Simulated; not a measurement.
# The cost of calculations on Ti8C5

The system is a crystal of composition Ti8C5. A relaxation of cell and atoms at the r²SCAN level (13 atoms, 6×6×6 k mesh) needed 3.5 min, on 1 thread of an Arm Neoverse V1. Every run below took under five minutes.

Starting cell: 13 atoms, space group R-3m, edges of 6.082 Å, angles of 60.5°, 12.38 Å³ per atom. Relaxations of cell and atoms, computed with an electronic-structure code. Settings: a 6×6×6 k mesh; no spin polarisation.

| Method | Basis | Relaxed volume (Å³/atom) | Gap (eV) | Wall time | Hardware |
| --- | --- | --- | --- | --- | --- |
| PBE | PAW, 420 eV | 12.42 | none | 97 s | 1 thread, Intel Xeon 6975P-C (Granite Rapids) |
| r²SCAN | PAW, 500 eV | 12.35 | none | 3.5 min | 1 thread, Arm Neoverse V1 |

No ratio is drawn from the two times, since the runs differ in hardware and settings.

The r²SCAN run was launched with `dft run input.yaml --threads 1 --pin off --max-ram 2560MiB --backend cpu --events-out ev --progress --plain --runs-dir out`.

Each time is the wall time of a single run on a host shared with other jobs, which makes it rough. The times of the program are those of a development build of December 2026. The results hold for the settings shown, and need not be converged.
